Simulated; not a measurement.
How long does CCSD(T) take for C3H5AlF4?

C3H5AlF4 has 13 atoms, and is taken here as neutral and with spin multiplicity 1. A run at the CCSD(T)/def2-SVP level (141 basis functions) took 2.4 min, on 2 threads of an AMD EPYC (Zen 3).

Neighbour distances include: Al–F 1.69 to 1.70 Å, Al–C 1.95 to 2.36 Å, C–F 1.30 to 1.31 Å, C–C 1.36 Å. Single points, run with an electronic-structure code. Each one ran with 2 threads of an AMD EPYC (Zen 3).

Method   Basis                       Energy (hartree)  Correlation energy (hartree)  HOMO–LUMO gap (eV)  Dipole (D)  Wall time  Notes
PBE0     def2-SVPD (216 functions)   −758.19944        –                             6.62                4.02        25 s       also forces
MP2      def2-TZVPP (329 functions)  −758.14152        −1.58209                      –                   –           34 s       12 frozen orbitals
CCSD(T)  def2-SVP (141 functions)    −757.12520        −1.28968                      –                   –           2.4 min    12 frozen orbitals

No ratio to PBE0/def2-SVPD is drawn for MP2/def2-TZVPP or CCSD(T)/def2-SVP, since the runs differ in settings.

The CCSD(T)/def2-SVP run was launched with:
    dft run input.yaml --threads 2 --pin off --max-ram 5220MiB --events-out events.jsonl --progress --plain --runs-dir runs

Each time is the wall time of a single run on a shared host, where other jobs can slow it. The program was a development build of December 2026, and later builds may differ in speed. Unless noted, its times include a search for a lower state from other starts. Results belong to these settings; their convergence is not shown here.
